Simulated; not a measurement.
# Timings for Be5Te: PBE and r²SCAN

The system is a crystal of composition Be5Te. A run at the r²SCAN level (12 atoms, 12×12×4 k mesh) needed 1.7 min, on 1 thread of an Intel Xeon at 2.5 GHz (Skylake/Cascade Lake). Every run below took under five minutes.

Cell: 12 atoms, space group P321, edges of 3.930, 3.930 and 10.811 Å, angles of 90°, 90° and 120°, 12.05 Å³ per atom. Single points with forces and stress, run with an electronic-structure code. Settings: no spin polarisation. Hardware for each run: 1 thread of an Intel Xeon at 2.5 GHz (Skylake/Cascade Lake).

| Method | Basis | k mesh | Gap (eV) | Pressure (GPa) | Largest force (eV/Å) | Wall time |
| --- | --- | --- | --- | --- | --- | --- |
| PBE | PAW, 420 eV | 6×6×2 | none | 0.0 | 0.078 | 13 s |
| r²SCAN | PAW, 500 eV | 12×12×4 | none | 0.2 | 0.124 | 1.7 min |

No cost ratio is given, since the runs differ in settings.

The r²SCAN run was launched with `dft run input.yaml --threads 1 --pin off --max-ram 2560MiB --backend cpu --events-out ev --progress --plain --runs-dir out`.

Times are wall-clock times, each measured once on a host shared with other jobs, which makes it rough. The program was a development build of December 2026, and later builds may differ in speed. The results hold for the settings shown, and need not be converged.
